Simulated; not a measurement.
# Timings for C4H7BrO2: r²SCAN, CCSD(T) and more

C4H7BrO2 (SMILES COC(=O)CCBr) has 14 atoms, and is taken here as neutral and with spin multiplicity 1. A run at the CCSD(T)/def2-SVP level (151 basis functions) needed 59 s, on 4 threads of an Arm Neoverse V1. Every run below took under a minute.

Neighbour distances: C–Br 1.96 Å, C–O 1.21 to 1.43 Å, C–C 1.51 Å, C–H 1.10 to 1.11 Å. Single points, run with an electronic-structure code. Hardware for each run: 4 threads of an Arm Neoverse V1.
- MP2 (def2-TZVPP, 332 functions; 15 frozen orbitals): 11 s; energy −2879.23790 hartree, correlation energy −1.41039 hartree
- CCSD(T) (def2-SVP, 151 functions; 15 frozen orbitals): 59 s; energy −2878.38378 hartree, correlation energy −1.22740 hartree

No cost ratio is given, since the runs differ in settings.

Another geometry was used too. Neighbour distances: C–Br 1.95 Å, C–O 1.20 to 1.42 Å, C–C 1.52 Å, C–H 1.09 Å. Single point, computed with an electronic-structure code. Settings: def2-SVP (151 functions); no search from other starts. r²SCAN-D4 took 2.5 s on 4 threads of an Arm Neoverse V1. Result: energy −2880.54051 hartree.

The CCSD(T)/def2-SVP run was launched with `dft run input.yaml --threads 4 --pin off --max-ram 7830MiB --events-out events.jsonl --progress --plain --runs-dir runs`.

Times are wall-clock times, each measured once on a host shared with other jobs, which makes it rough. The program was a development build of December 2026, and later builds may differ in speed. Unless noted, its times include a search for a lower state from other starts. Results belong to these settings; their convergence is not shown here.
